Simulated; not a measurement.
# How long does CCSD(T) take for CH2BrClFGa?

CH2BrClFGa (SMILES [F][Ga]([Cl])[CH2]Br) has 7 atoms, and is taken here as neutral and with spin multiplicity 1. A run at the CCSD(T)/def2-SVP level (120 basis functions) took 12 s, on 2 threads of an Intel Xeon 6975P-C (Granite Rapids). Every run below took under a minute.

Neighbour distances include: Ga–Cl 2.13 Å, C–Br 1.97 Å, Ga–F 1.77 Å, Ga–C 1.95 Å. Single points, computed with an electronic-structure code. Each run used 2 threads of an Intel Xeon 6975P-C (Granite Rapids).
- PBE0 (def2-TZVPD, 252 functions; also forces): 8.7 s; energy −5097.69937 hartree, HOMO–LUMO gap 6.44 eV, dipole 2.97 D
- MP2 (def2-TZVPP, 228 functions; 25 frozen orbitals): 4.8 s; energy −5094.92202 hartree, correlation energy −1.10403 hartree
- CCSD(T) (def2-SVP, 120 functions; 25 frozen orbitals): 12 s; energy −5093.85671 hartree, correlation energy −0.93336 hartree

No ratio to PBE0/def2-TZVPD is drawn for MP2/def2-TZVPP or CCSD(T)/def2-SVP, since the runs differ in settings.

Another geometry was used too. Neighbour distances include: Ga–Cl 2.08 Å, C–Br 1.93 Å, Ga–F 1.77 Å, Ga–C 2.05 Å. Single point, run with an electronic-structure code. Settings: def2-SVP (120 functions); no search from other starts. r²SCAN-D4 took 1.4 s on 2 threads of an Intel Xeon 6975P-C (Granite Rapids). Result: energy −5097.54051 hartree, HOMO–LUMO gap 4.90 eV.

The CCSD(T)/def2-SVP run was launched with `dft run input.yaml --threads 2 --pin off --max-ram 4350MiB --events-out events.jsonl --progress --plain --runs-dir runs`.

Each time is the wall time of a single run on a host shared with other jobs, which makes it rough. The times of the program are those of a development build of December 2026. Unless noted, its times include a search for a lower state from other starts. Results belong to these settings; their convergence is not shown here.
